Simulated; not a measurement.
# What r²SCAN and PBE0 cost for CHNP

CHNP (SMILES [CH]=[N+]=[P-]) has 4 atoms, and is taken here as neutral and with spin multiplicity 2. A geometry optimisation at the PBE0/def2-TZVP level (105 basis functions) needed 56 s, on 1 thread of an Arm Neoverse V2.

Neighbour distances: P–N 1.55 Å, C–N 1.21 Å, C–H 1.07 Å. Single points, computed with an electronic-structure code. Settings: unrestricted. Each run used 1 thread of an Arm Neoverse N1.
- r²SCAN-D4 (def2-SVP, 51 functions; no search from other starts): 3.6 s; energy −434.44984 hartree
- HF (STO-3G, 20 functions): 0.59 s; energy −428.51217 hartree

No ratio is drawn from the two times, since the runs differ in settings. ⟨S²⟩ of the unrestricted determinant reaches 1.52, against 0.75 for a pure spin state.

Neighbour distances at the start: P–N 1.55 Å, C–N 1.21 Å, C–H 1.07 Å. Geometry optimisation, run with an electronic-structure code. Settings: def2-TZVP (105 functions); unrestricted. PBE0 took 56 s on 1 thread of an Arm Neoverse V2. Result: energy −434.51019 hartree, dipole 1.30 D.

The PBE0/def2-TZVP run was launched with `dft run in.yaml --threads 1 --pin off --events-out ev --progress --plain --max-ram 2176MiB`.

Times are wall-clock times, each measured once on a shared host, where other jobs can slow it. The program was a development build of December 2026, and later builds may differ in speed. Unless noted, its times include a search for a lower state from other starts. Results belong to these settings; their convergence is not shown here.
